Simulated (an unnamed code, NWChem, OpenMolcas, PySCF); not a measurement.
# Timings for AlSnSiH7: PBE, CCSD(T) and more

AlSnSiH7 (SMILES [SiH3][AlH][SnH3]) has 10 atoms, and is taken here as neutral and with spin multiplicity 1. A run at the CCSD(T)/def2-SVP level (97 basis functions) took 33 s in the unnamed code, on 1 thread of an Intel Xeon Platinum 8259CL (Cascade Lake).

Neighbour distances include: Al–Sn 2.66 Å, Al–Si 2.46 Å, Sn–H 1.71 Å, Si–H 1.49 Å. Single points, computed with the unnamed code. Settings: def2-SVP (97 functions); core potential. Hardware for each run: 1 thread of an Intel Xeon Platinum 8259CL (Cascade Lake).

| Method | Energy (hartree) | Correlation energy (hartree) | HOMO–LUMO gap (eV) | Wall time | Notes |
| --- | --- | --- | --- | --- | --- |
| PBE | −749.90064 | – | 3.00 | 9.9 s |  |
| SVWN5 | −747.59737 | – | 2.92 | 6.6 s |  |
| r²SCAN | −750.23467 | – | 3.41 | 16 s |  |
| HF | −748.06606 | – | 9.61 | 4.8 s |  |
| HSE06 | −749.96074 | – | 3.93 | 13 s |  |
| PBE0 | −749.97616 | – | 4.68 | 13 s |  |
| ωB97M-V | −750.09322 | – | 8.22 | 96 s |  |
| PBE-QIDH | −749.50979 | – | – | 16 s | 14 frozen orbitals |
| MP2 | −748.35093 | −0.28487 | – | 5.7 s | 14 frozen orbitals |
| RPA@PBE | −748.62056 | −0.59536 | – | 17 s | 14 frozen orbitals |
| CCSD(T) | −748.42337 | −0.35731 | – | 33 s | 14 frozen orbitals |

On like hardware and at like settings, PBE-QIDH took about 1.6 times as long as PBE, MP2 about 0.58 times and RPA@PBE about 1.7 times. A ratio under one can come from fewer iterations or a quieter host. No ratio to PBE is drawn for CCSD(T), since the runs differ in settings. MP2 gives 80 % of the correlation energy of CCSD(T).

The geometry is the same as above. Single points, computed with OpenMolcas 26.06. Settings: def2-SVP (97 functions); core potential. Each one ran with 1 thread of an Intel Xeon 6975P-C (Granite Rapids).

| Method | Energy (hartree) | Correlation energy (hartree) | HOMO–LUMO gap (eV) | Dipole (D) | Notes |
| --- | --- | --- | --- | --- | --- |
| PBE | −749.90064 | – | 3.00 | 0.59 | also forces |
| r²SCAN | −750.23462 | – | 3.41 | 0.62 | also forces |
| HF | −748.06606 | – | 9.61 | 0.84 | also forces |
| B3LYP | −750.33578 | – | 4.33 | 0.72 | also forces |
| B2PLYP | −749.67005 | – | – | – | 14 frozen orbitals |
| MP2 | −748.35093 | −0.28487 | – | – | 14 frozen orbitals |
| CCSD(T) | −748.42337 | −0.35731 | – | – | 14 frozen orbitals; Cholesky decomposition |

The geometry is the same as above. Single points, run with NWChem 7.3.0. Settings: def2-SVP (97 functions); core potential. Hardware for each run: 1 thread of an Intel Xeon at 2.3 GHz.

| Method | Energy (hartree) | Correlation energy (hartree) | HOMO–LUMO gap (eV) | Dipole (D) | Notes |
| --- | --- | --- | --- | --- | --- |
| SVWN5 | −747.59738 | – | – | – | also forces |
| HF | −748.06606 | – | 9.61 | 0.84 | also forces |
| B3LYP | −750.33578 | – | 4.33 | 0.72 | also forces |
| MP2 | −748.35093 | −0.28487 | – | – | 14 frozen orbitals; also forces |
| CCSD(T) | −748.42337 | −0.35731 | – | – | 14 frozen orbitals |

With matching settings and hardware, B3LYP took about as long as SVWN5. No ratio to SVWN5 is drawn for MP2 or CCSD(T), since the runs differ in settings. MP2 gives 80 % of the correlation energy of CCSD(T).

Another geometry was used too. Neighbour distances include: Al–Sn 2.66 Å, Al–Si 2.46 Å, Sn–H 1.71 Å, Si–H 1.49 Å. No bond of normal length joins AlSnSiH6 and H, which come within 3.08 Å. The geometry need not be a minimum. Single points, run with PySCF 2.14.0. Settings: def2-SVP (97 functions); core potential. Each run used 1 thread of an AMD EPYC 9R45 (Zen 5).

| Method | Energy (hartree) | Correlation energy (hartree) | HOMO–LUMO gap (eV) | Dipole (D) | Notes |
| --- | --- | --- | --- | --- | --- |
| PBE | −749.80483 | – | 1.61 | 2.62 |  |
| r²SCAN | −750.13051 | – | 1.82 | 2.78 |  |
| B3LYP | −750.23329 | – | 2.66 | 3.00 |  |
| CCSD(T) | −748.33063 | −0.38986 | – | – | 14 frozen orbitals |

The CCSD(T) (unnamed code) run was launched with `dft run job.yaml --threads 1 --pin off --max-ram 3480MiB --events-out events.jsonl --progress --plain --runs-dir runs`.

Times are wall-clock times, each measured once on a shared host, where other jobs can slow it. The unnamed code was a development build of December 2026, and later builds may differ in speed. Unless noted, its times include a search for a lower state from other starts. The results hold for the settings shown, and need not be converged.
